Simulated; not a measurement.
# CH5BSi2: results and run times by method

CH5BSi2 (SMILES [SiH2]=C=B[SiH3]) has 9 atoms, and is taken here as neutral and with spin multiplicity 1. A run at the CCSD(T)/def2-TZVPP level (216 basis functions) took 53 s, on 2 threads of an Arm Neoverse V2. Every run below took under a minute.

Neighbour distances: Si–C 1.68 Å, B–Si 1.97 Å, B–C 1.35 Å, Si–H 1.48 to 1.49 Å. Single points, run with an electronic-structure code. Settings: def2-TZVPP (216 functions). Each run used 2 threads of an Arm Neoverse V2.
- PBE-D4: 2.0 s; energy −644.48138 hartree
- r²SCAN-D4: 3.8 s; energy −644.77926 hartree
- B3LYP-D4: 2.9 s; energy −644.94192 hartree
- PBE0-D4: 3.0 s; energy −644.54397 hartree, HOMO–LUMO gap 3.86 eV
- ωB97M-V: 9.5 s; energy −644.79074 hartree
- CCSD(T) (12 frozen orbitals): 53 s; energy −643.81897 hartree, correlation energy −0.55931 hartree

With matching settings and hardware, r²SCAN-D4 took about 1.9 times as long as PBE-D4, ωB97M-V about 4.6 times and CCSD(T) about 26 times.

The CCSD(T) run was launched with `dft run in.yaml --threads 2 --pin off --events-out ev --progress --plain --max-ram 4352MiB`.

Each time is the wall time of a single run on a shared host, where other jobs can slow it. The program was a development build of December 2026, and later builds may differ in speed. Unless noted, its times include a search for a lower state from other starts. The results hold for the settings shown, and need not be converged.
